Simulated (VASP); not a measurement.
The cost of calculations on W8C8HCl

The system is a slab of composition W8C8HCl. A run at the r²SCAN-D3(BJ) level (18 atoms, 3×3×1 k mesh) finished in 33 min in VASP, with 1 MPI rank on an Intel Xeon.

Cell: 18 atoms, edges of 5.749, 5.749 and 17.225 Å, angles of 90°, 90° and 120°. Single point with forces and stress, computed with VASP 6.6.1. Settings: plane waves to 520 eV with PAW (C, Cl, H, W_sv); a 5×5×1 k mesh; no spin polarisation. PBE-D3(BJ) took 26 min with 1 MPI rank on an AMD EPYC (Zen 5). Result: no gap, largest force 0.117 eV/Å.

Another structure of this composition: 18 atoms, edges of 5.803, 5.803 and 18.243 Å, angles of 90°, 90° and 120°. Single point with forces and stress, run with VASP 6.6.1. Settings: plane waves to 580 eV with PAW (C, Cl, H, W_sv); a 3×3×1 k mesh; no spin polarisation. r²SCAN-D3(BJ) took 33 min with 1 MPI rank on an Intel Xeon. Result: no gap, largest force 4.640 eV/Å.

The forces show that the atoms are well away from equilibrium. The time of r²SCAN-D3(BJ) includes a first step with PBE, which took 13 min.

Each step of the r²SCAN-D3(BJ) run was launched with:
    mpirun -np 1 vasp_std > vasp.out

Times are wall-clock times, each measured once on a host shared with other jobs, which makes it rough. Results belong to these settings; their convergence is not shown here.
